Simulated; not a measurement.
# How long does CCSD(T) take for C5H5GaO2?

C5H5GaO2 (SMILES C#CC1=C[O][GaH2-][O+]=C1) has 13 atoms, and is taken here as neutral and with spin multiplicity 1. A run at the CCSD(T)/def2-SVP level (155 basis functions) took 51 s, on 4 threads of an Arm Neoverse V2.

Neighbour distances include: Ga–O 1.98 Å, C–O 1.26 Å, C–C 1.21 to 1.43 Å, Ga–H 1.56 Å. Single points, computed with an electronic-structure code. Hardware for each run: 4 threads of an Arm Neoverse V2.

| Method | Basis | Energy (hartree) | Correlation energy (hartree) | Wall time | Notes |
| --- | --- | --- | --- | --- | --- |
| MP2 | def2-TZVPP (335 functions) | −2266.78019 | −1.45015 | 9.9 s | 16 frozen orbitals |
| CCSD(T) | def2-SVP (155 functions) | −2265.97040 | −1.28190 | 51 s | 16 frozen orbitals |

No cost ratio is given, since the runs differ in settings.

Another geometry was used too. Neighbour distances include: Ga–O 1.94 Å, C–O 1.26 Å, C–C 1.20 to 1.42 Å, Ga–H 1.53 Å. Single point, computed with an electronic-structure code. Settings: def2-SVP (155 functions); no search from other starts. r²SCAN-D4 took 2.3 s on 4 threads of an Arm Neoverse V2. Result: energy −2268.10868 hartree.

The CCSD(T)/def2-SVP run was launched with `dft run input.yaml --threads 4 --pin off --max-ram 7830MiB --events-out events.jsonl --progress --plain --runs-dir runs`.

Times are wall-clock times, each measured once on a host shared with other jobs, which makes it rough. The program was a development build of December 2026, and later builds may differ in speed. Unless noted, its times include a search for a lower state from other starts. Results belong to these settings; their convergence is not shown here.
